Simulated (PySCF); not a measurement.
# Timings for GeSi2NH8F: PBE, B3LYP and more

GeSi2NH8F (SMILES N[SiH]([GeH3])[SiH2]F) has 13 atoms, and is taken here as neutral and with spin multiplicity 1. An NMR calculation at the B3LYP/pcSseg-1 level (163 basis functions) took 26 s in PySCF, on 1 thread of an Arm Neoverse N1. Every run below took under a minute.

Neighbour distances include: Ge–Si 2.39 Å, Si–Si 2.35 Å, Si–F 1.64 Å, Si–N 1.74 Å. NMR calculations, computed with PySCF 2.14.0 (with in-house routines). Settings: pcSseg-1 (163 functions); density fitting.

| Method | Mean H shielding (ppm) | HOMO–LUMO gap (eV) | Wall time | Hardware |
| --- | --- | --- | --- | --- |
| B97-D | 28.19 | 4.36 | 33 s | 1 thread, Arm Neoverse N1 |
| PBE | 27.87 | 4.19 | 34 s | 1 thread, Arm Neoverse N1 |
| B3LYP | 28.20 | 5.87 | 26 s | 1 thread, Arm Neoverse N1 |
| PBE0 | 28.03 | 6.24 | 21 s | 1 thread, Arm Neoverse V1 |

On like hardware and at like settings, B3LYP took about 0.77 times as long as PBE. A ratio under one can come from fewer iterations or a quieter host. No ratio to PBE is drawn for PBE0, since the runs differ in hardware.

Times are wall-clock times, each measured once on a host shared with other jobs, which makes it rough. Results belong to these settings; their convergence is not shown here.
